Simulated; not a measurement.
# Timings for CH4BFSi: BLYP, CCSD(T) and more

CH4BFSi (SMILES F[SiH]1BC1) has 8 atoms, and is taken here as neutral and with spin multiplicity 1. A run at the CCSD(T)/def2-TZVPP level (191 basis functions) needed 50 s, on 2 threads of an Arm Neoverse V1. Every run below took under a minute.

Neighbour distances include: Si–F 1.60 Å, Si–C 2.01 Å, B–Si 1.89 Å, B–C 1.49 Å. Single points, run with an electronic-structure code. Each one ran with 2 threads of an Arm Neoverse V1.

| Method | Basis | Energy (hartree) | Correlation energy (hartree) | HOMO–LUMO gap (eV) | Dipole (D) | Wall time | Notes |
| --- | --- | --- | --- | --- | --- | --- | --- |
| BLYP-D4 | def2-TZVPP (191 functions) | −454.72805 | – | 3.55 | – | 2.3 s |  |
| revPBE-D4 | def2-TZVPP (191 functions) | −454.66391 | – | 3.54 | – | 2.1 s |  |
| B97M-V | def2-TZVPP (191 functions) | −454.66814 | – | 3.98 | – | 9.5 s |  |
| r²SCAN-D4 | def2-TZVPP (191 functions) | −454.65399 | – | 3.94 | 0.96 | 4.9 s | also forces |
| BHLYP-D4 | def2-TZVPP (191 functions) | −454.69175 | – | 7.48 | – | 2.9 s |  |
| HSE06-D4 | def2-TZVPP (191 functions) | −454.44654 | – | 4.73 | – | 3.1 s |  |
| PBE0-D4 | def2-TZVPP (191 functions) | −454.46181 | – | 5.51 | – | 2.8 s |  |
| B2PLYP | def2-TZVPP (191 functions) | −454.52344 | – | – | – | 5.5 s | 8 frozen orbitals |
| MP2 | def2-QZVPP (361 functions) | −454.01536 | −0.68885 | – | – | 17 s | 8 frozen orbitals |
| RPA@PBE | def2-TZVPP (191 functions) | −454.31864 | −1.05656 | – | – | 4.5 s | 8 frozen orbitals |
| CCSD(T) | def2-TZVPP (191 functions) | −454.00510 | −0.69551 | – | – | 50 s | 8 frozen orbitals |

On like hardware and at like settings, B2PLYP/def2-TZVPP took about 2.4 times as long as BLYP-D4/def2-TZVPP, RPA@PBE/def2-TZVPP about 2.0 times and CCSD(T)/def2-TZVPP about 22 times. No ratio to BLYP-D4/def2-TZVPP is drawn for r²SCAN-D4/def2-TZVPP or MP2/def2-QZVPP, since the runs differ in settings.

The CCSD(T)/def2-TZVPP run was launched with `dft run in.yaml --threads 2 --pin off --events-out ev --progress --plain --max-ram 4352MiB`.

Times are wall-clock times, each measured once on a shared host, where other jobs can slow it. The times of the program are those of a development build of December 2026. Unless noted, its times include a search for a lower state from other starts. The results hold for the settings shown, and need not be converged.
